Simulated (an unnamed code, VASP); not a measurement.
The cost of calculations on MgZnTe2

The system is a crystal of composition MgZnTe2. A run at the G₀W₀@PBE level (4 atoms, 6×6×2 k mesh) took 2.6 h in VASP, with 1 MPI rank on an Intel Xeon Platinum 8259CL (Cascade Lake).

Cell: 4 atoms, space group P3m1, edges of 4.432, 4.432 and 7.330 Å, angles of 90°, 90° and 120°, 31.18 Å³ per atom. Single points, computed with VASP 6.6.1. Settings: no spin polarisation.

Method       Basis                              k mesh  Gap (eV)  Pressure (GPa)  Largest force (eV/Å)  Wall time  Hardware                                               Notes
PBE          PAW (Mg, Te, Zn), 600 eV           6×6×2   1.30      1.0             0.041                 54 s       1 MPI rank, AMD EPYC (Zen 4)                           also forces, stress and fields on a grid
r²SCAN       PAW (Mg, Te, Zn), 660 eV           6×6×4   1.82      0.0             0.020                 4.2 min    1 MPI rank, AMD EPYC (Zen 5)                           also forces and stress
HSE06        PAW (Mg, Te, Zn), 520 eV           6×6×2   2.15      0.1             0.065                 51 min     1 MPI rank, AMD EPYC (Zen 5)                           also forces and stress
PBE0         PAW (Mg, Te, Zn), 520 eV           6×6×2   2.78      −0.1            0.054                 58 min     1 MPI rank, Intel Xeon                                 also forces, stress and fields on a grid
G₀W₀@PBE     PAW (Mg_GW, Te_GW, Zn_GW), 500 eV  6×6×2   2.42      –               –                     2.6 h      1 MPI rank, Intel Xeon Platinum 8259CL (Cascade Lake)  482 bands; screening to 140 eV; PRECFOCK = Fast
G₀W₀@PBEsol  PAW (Mg_GW, Te_GW, Zn_GW), 500 eV  6×6×2   2.34      –               –                     20 min     1 MPI rank, Intel Xeon                                 84 bands; screening to 60 eV; PRECFOCK = Fast
G₀W₀@r²SCAN  PAW (Mg_GW, Te_GW, Zn_GW), 500 eV  3×3×2   2.66      –               –                     18 min     1 MPI rank, AMD EPYC (Zen 3)                           43 bands; screening to 60 eV; PRECFOCK = Fast

No ratio to PBE is drawn for the higher levels, since the runs differ in hardware and settings. The 2.42 eV of G₀W₀@PBE is a quasiparticle gap; its starting point has 1.30 eV. The times of r²SCAN, HSE06 and PBE0 include a first step with PBE, which took 55 s, 24 s and 33 s. Of the 18 min for G₀W₀@r²SCAN, the GW step itself took 86 s.

The cell is the same as above. Single points, computed with the unnamed code. Settings: no spin polarisation.

Method    Basis        k mesh  Gap (eV)  Pressure (GPa)  Largest force (eV/Å)  Notes
PBE       PAW, 420 eV  6×6×2   1.31      1.0             0.032                 also forces and stress
r²SCAN    PAW, 500 eV  6×6×4   1.83      0.0             0.000                 also forces and stress
HSE06     PAW, 420 eV  6×6×2   2.24      0.3             0.057                 also forces and stress
G₀W₀@PBE  PAW, 420 eV  6×6×2   2.29      –               –                     469 empty bands; screening to 140 eV; contour deformation

From PBE to HSE06 the gap goes from 1.31 to 2.24 eV. The 2.29 eV of G₀W₀@PBE is a quasiparticle gap; its starting point has 1.31 eV.

Starting cell: 4 atoms, space group P3m1, edges of 4.474, 4.474 and 7.385 Å, angles of 90°, 90° and 120°, 32.01 Å³ per atom. Relaxation of cell and atoms, computed with VASP 6.6.1. Settings: plane waves to 660 eV with PAW (Mg, Te, Zn); a 6×6×4 k mesh; no spin polarisation. r²SCAN took 13 min with 1 MPI rank on an AMD EPYC (Zen 5). Result: relaxed volume 31.14 Å³/atom, gap 1.82 eV.

The time of r²SCAN includes a first relaxation with PBE, which took 86 s.

Each step of the G₀W₀@PBE (VASP) run was launched with:
    mpirun -np 1 vasp_std > vasp.out

Times are wall-clock times, each measured once on a host shared with other jobs, which makes it rough. Gaps are read on the k mesh, which can miss the band edges. The results hold for the settings shown, and need not be converged.
